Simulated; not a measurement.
# C2H9NSSi: results and run times by method

C2H9NSSi (SMILES C[SiH](S)CN) has 14 atoms, and is taken here as neutral and with spin multiplicity 1. A run at the CCSD(T)/def2-TZVPP level (303 basis functions) took 15 min, on 4 threads of an Arm Neoverse V2.

Neighbour distances include: Si–S 2.15 Å, Si–C 1.87 to 1.89 Å, C–N 1.46 Å, S–H 1.34 Å. Single points, computed with an electronic-structure code. Each one ran with 4 threads of an Arm Neoverse V2.

| Method | Basis | Energy (hartree) | Correlation energy (hartree) | HOMO–LUMO gap (eV) | Dipole (D) | Wall time | Notes |
| --- | --- | --- | --- | --- | --- | --- | --- |
| LDA | def2-TZVPP (303 functions) | −820.42043 | – | 4.71 | – | 1.8 s |  |
| BLYP-D4 | def2-TZVPP (303 functions) | −824.12546 | – | 4.71 | – | 3.0 s |  |
| B97M-V | def2-TZVPP (303 functions) | −824.00128 | – | 5.35 | – | 12 s |  |
| r²SCAN-D4 | def2-TZVPP (303 functions) | −824.05046 | – | 5.44 | 1.65 | 7.0 s | also forces |
| HSE06-D4 | def2-TZVPP (303 functions) | −823.74577 | – | 6.26 | – | 4.5 s |  |
| PBE0-D4 | def2-TZVPP (303 functions) | −823.76865 | – | 7.03 | – | 4.4 s |  |
| ωB97X-V | def2-TZVPP (303 functions) | −824.03840 | – | 11.40 | – | 11 s |  |
| B2PLYP | def2-TZVPP (303 functions) | −823.80951 | – | – | – | 8.5 s | 13 frozen orbitals |
| MP2 | def2-QZVPP (581 functions) | −822.96857 | −0.93784 | – | – | 54 s | 13 frozen orbitals |
| RPA@PBE | def2-TZVPP (303 functions) | −823.43455 | −1.48902 | – | – | 8.0 s | 13 frozen orbitals |
| CCSD(T) | def2-TZVPP (303 functions) | −822.97921 | −0.97527 | – | – | 15 min | 13 frozen orbitals |

On like hardware and at like settings, B2PLYP/def2-TZVPP took about 4.9 times as long as LDA/def2-TZVPP, RPA@PBE/def2-TZVPP about 4.6 times and CCSD(T)/def2-TZVPP about 510 times. No ratio to LDA/def2-TZVPP is drawn for r²SCAN-D4/def2-TZVPP or MP2/def2-QZVPP, since the runs differ in settings.

The CCSD(T)/def2-TZVPP run was launched with `dft run in.yaml --threads 4 --pin off --events-out ev --progress --plain --max-ram 10444MiB`.

Each time is the wall time of a single run on a shared host, where other jobs can slow it. The times of the program are those of a development build of December 2026. Unless noted, its times include a search for a lower state from other starts. Results belong to these settings; their convergence is not shown here.
